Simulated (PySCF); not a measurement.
# The cost of calculations on C13H20O3

C13H20O3 (SMILES CC1=CC(=O)CC(C)(C)C1(O)C=CC(C)O) has 36 atoms, and is taken here as neutral and with spin multiplicity 1. An NMR calculation at the B3LYP/pcSseg-1 level (372 basis functions) needed 3.5 min in PySCF, on 1 thread of an Intel Xeon Platinum 8375C (Ice Lake).

Neighbour distances: C–O 1.21 to 1.41 Å, C–C 1.32 to 1.56 Å, O–H 0.96 Å, C–H 1.08 to 1.11 Å. NMR calculations, computed with PySCF 2.14.0 (with in-house routines). Settings: pcSseg-1 (372 functions); density fitting. Each one ran with 1 thread of an Intel Xeon Platinum 8375C (Ice Lake).

| Method | Mean C shielding (ppm) | Mean H shielding (ppm) | HOMO–LUMO gap (eV) | Wall time | Notes |
| --- | --- | --- | --- | --- | --- |
| PBE | 95.1 | 29.29 | 2.94 | 4.8 min |  |
| B3LYP | 93.8 | 29.52 | 5.06 | 3.5 min |  |
| PBE0 | 100.0 | 29.40 | 5.51 | 4.1 min | also fields on a grid |

With matching settings and hardware, B3LYP took about 0.72 times as long as PBE. A ratio under one can come from fewer iterations or a quieter host. No ratio to PBE is drawn for PBE0, since the runs differ in settings.

Times are wall-clock times, each measured once on a shared host, where other jobs can slow it. The results hold for the settings shown, and need not be converged.
